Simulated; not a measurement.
# CBr2F2: results and run times by method

CBr2F2 has 5 atoms, and is taken here with a charge of +1 and with spin multiplicity 2. A run at the PBE0-D4/def2-SVP level (106 basis functions) finished in 4.7 s, on 4 threads of an Arm Neoverse N1.

Neighbour distances: Br–Br 2.80 Å, C–Br 1.96 Å, C–F 1.29 Å. Single points, run with an electronic-structure code. Settings: unrestricted. Each one ran with 4 threads of an Arm Neoverse N1.

| Method | Basis | Energy (hartree) | Wall time | Notes |
| --- | --- | --- | --- | --- |
| LDA | def2-TZVPP | −5377.11171 | 6.3 s |  |
| PBE-D4 | def2-TZVPP | −5384.82881 | 13 s |  |
| r²SCAN-D4 | def2-TZVPP | −5385.68603 | 26 s |  |
| B3LYP-D4 | def2-TZVPP | −5385.86823 | 11 s |  |
| PBE0-D4 | def2-SVP (106 functions) | −5384.07145 | 4.7 s |  |
| ωB97M-V | def2-TZVPP | −5385.46283 | 35 s |  |
| B2PLYP | def2-TZVPP | −5384.90344 | 17 s | 21 frozen orbitals |

No ratio to PBE-D4/def2-TZVPP is drawn for the higher levels, because of different settings or searches for a lower state.

The PBE0-D4/def2-SVP run was launched with `dft run input.yaml --threads 4 --pin off --max-ram 10240MiB --backend cpu --events-out ev --progress --plain --runs-dir out`.

Each time is the wall time of a single run on a host shared with other jobs, which makes it rough. The times of the program are those of a development build of December 2026. Unless noted, its times include a search for a lower state from other starts. Results belong to these settings; their convergence is not shown here.
